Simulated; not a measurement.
# C4H12Sn at 10 levels of theory: results, times and hardware

C4H12Sn has 17 atoms, and is taken here as neutral and with spin multiplicity 1. A run at the CCSD(T)/def2-SVP level (142 basis functions) finished in 7.0 s, on one NVIDIA H100 GPU and 2 threads of an AMD EPYC 7R13 (Zen 3), building on an earlier run. Every run below took under five minutes.

Neighbour distances: Sn–C 2.16 to 2.17 Å, C–C 1.53 Å, Sn–H 1.73 Å, C–H 1.10 Å. Single points, run with an electronic-structure code. Settings: no search from other starts; core potential; started from an earlier run.

| Method | Basis | Energy (hartree) | Correlation energy (hartree) | HOMO–LUMO gap (eV) | Dipole (D) | Wall time | Hardware | Notes |
| --- | --- | --- | --- | --- | --- | --- | --- | --- |
| BLYP-D4 | def2-TZVP (246 functions) | −373.85649 | – | 5.95 | – | 3.6 s | 2 threads, AMD EPYC 7R13 (Zen 3) |  |
| PBE-D4 | def2-TZVP (246 functions) | −373.76409 | – | 6.08 | – | 3.6 s | 2 threads, AMD EPYC 7R13 (Zen 3) |  |
| r²SCAN-D4 | def2-TZVP (246 functions) | −373.97346 | – | 6.81 | – | 6.5 s | 2 threads, AMD EPYC 7R13 (Zen 3) |  |
| HF | def2-TZVP (246 functions) | −371.84923 | – | 12.94 | 0.62 | 7.0 s | 2 threads, AMD EPYC 7R13 (Zen 3) | also forces |
| PBE0-D4 | def2-TZVP (246 functions) | −373.80831 | – | 8.03 | – | 5.5 s | 2 threads, AMD EPYC 7R13 (Zen 3) |  |
| PBE-QIDH | def2-TZVP (246 functions) | −373.57246 | – | – | – | 10 s | 2 threads, AMD EPYC 7R13 (Zen 3) | 8 frozen orbitals |
| MP2 | def2-TZVP (246 functions) | −372.87501 | −1.02577 | – | – | 6.5 s | 2 threads, AMD EPYC 7R13 (Zen 3) | 8 frozen orbitals |
| RPA@PBE | def2-TZVP (246 functions) | −373.45421 | −1.66140 | – | – | 11 s | 2 threads, AMD EPYC 7R13 (Zen 3) | 8 frozen orbitals |
| CCSD(T) | def2-SVP (142 functions) | −372.47546 | −0.80760 | – | – | 7.0 s | 1 × NVIDIA H100 + 2 threads, AMD EPYC 7R13 (Zen 3) | 8 frozen orbitals |

No ratio to PBE-D4/def2-TZVP is drawn for the higher levels, because of different hardware or settings or a start from an earlier run.

Neighbour distances at the start: Sn–C 2.18 to 2.21 Å, C–C 1.52 Å, Sn–H 1.70 Å, C–H 1.08 to 1.09 Å. Geometry optimisations, computed with an electronic-structure code. Settings: def2-SVP (142 functions); no search from other starts; core potential.

| Method | Energy (hartree) | HOMO–LUMO gap (eV) | Dipole (D) | Wall time | Hardware |
| --- | --- | --- | --- | --- | --- |
| r²SCAN-D4 | −373.78254 | 7.17 | 0.65 | 64 s | 2 threads, AMD EPYC 7R13 (Zen 3) |
| B3LYP-D4 | −373.90701 | 7.94 | 0.65 | 50 s | 4 threads, Arm Neoverse V1 |

No ratio is drawn from the two times, since the runs differ in hardware.

The CCSD(T)/def2-SVP run was launched with `dft run in.yaml --threads 2 --pin off --events-out ev --progress --plain --max-ram 32768MiB --backend cuda --devices 0, --max-vram 18GiB`.

Times are wall-clock times, each measured once on a shared host, where other jobs can slow it. Other jobs may have used the GPU too. The times of the program are those of a development build of December 2026. Results belong to these settings; their convergence is not shown here.
